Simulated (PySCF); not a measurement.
# What KT2 and PBE0 cost for C3H8O3SSi

C3H8O3SSi (SMILES CS(=O)(=O)C=CO[SiH3]) has 16 atoms, and is taken here as neutral and with spin multiplicity 1. An NMR calculation at the PBE0/pcSseg-1 level (190 basis functions) finished in 22 s in PySCF, on 1 thread of an Arm Neoverse V2.

Neighbour distances include: S–O 1.46 to 1.47 Å, C–S 1.74 to 1.78 Å, Si–O 1.71 Å, C–O 1.31 Å. NMR calculations, run with PySCF 2.14.0 (with in-house routines). Settings: pcSseg-1 (190 functions); density fitting. Each run used 1 thread of an Arm Neoverse V2.

| Method | Mean C shielding (ppm) | Mean H shielding (ppm) | HOMO–LUMO gap (eV) | Wall time | Notes |
| --- | --- | --- | --- | --- | --- |
| KT2 | 82.2 | 26.72 | 4.79 | 34 s |  |
| PBE0 | 77.2 | 26.67 | 6.95 | 22 s | continuum solvent, dichloromethane |

No cost ratio is given, since the runs differ in settings.

Each time is the wall time of a single run on a host shared with other jobs, which makes it rough. The results hold for the settings shown, and need not be converged.
